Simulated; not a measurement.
# What PBE and CCSD(T) cost for B2P2

B2P2 has 4 atoms, and is taken here with a charge of +1 and with spin multiplicity 2. A run at the CCSD(T)/def2-TZVPP level (146 basis functions) finished in 9.0 s, on 4 threads of an Arm Neoverse V2, building on an earlier run. Every run below took under ten seconds.

Neighbour distances: B–P 1.85 Å, B–B 1.72 Å. Single points, computed with an electronic-structure code. Settings: unrestricted; no search from other starts; started from an earlier run. Each one ran with 4 threads of an Arm Neoverse V2.

| Method | Basis | Energy (hartree) | Correlation energy (hartree) | Wall time | Notes |
| --- | --- | --- | --- | --- | --- |
| LDA | def2-TZVP (136 functions) | −728.96702 | – | 1.1 s |  |
| PBE-D4 | def2-TZVP (136 functions) | −731.64921 | – | 3.1 s |  |
| r²SCAN-D4 | def2-TZVP (136 functions) | −731.94737 | – | 4.4 s |  |
| BHLYP-D4 | def2-TZVP (136 functions) | −731.99890 | – | 4.6 s |  |
| LC-ωPBE | def2-TZVP (136 functions) | −731.73466 | – | 4.4 s |  |
| r²SCANh-D4 | def2-TZVP (136 functions) | −731.93974 | – | 9.5 s |  |
| MP2 | def2-TZVP (136 functions) | −730.88676 | −0.39248 | 1.3 s | 12 frozen orbitals |
| RPA@PBE | def2-TZVP (136 functions) | −731.17380 | −0.73151 | 2.9 s | 12 frozen orbitals |
| CCSD(T) | def2-TZVPP (146 functions) | −730.96886 | −0.47447 | 9.0 s | 12 frozen orbitals |

No ratio to PBE-D4/def2-TZVP is drawn for the higher levels, because of different settings or a start from an earlier run. ⟨S²⟩ of the unrestricted determinant reaches 1.25, against 0.75 for a pure spin state. The T1 diagnostic reaches 0.065, so coupled cluster is less dependable here than usual.

The CCSD(T)/def2-TZVPP run was launched with `dft run in.yaml --threads 4 --pin off --events-out ev --progress --plain --max-ram 3916MiB`.

Times are wall-clock times, each measured once on a shared host, where other jobs can slow it. The times of the program are those of a development build of December 2026. Results belong to these settings; their convergence is not shown here.
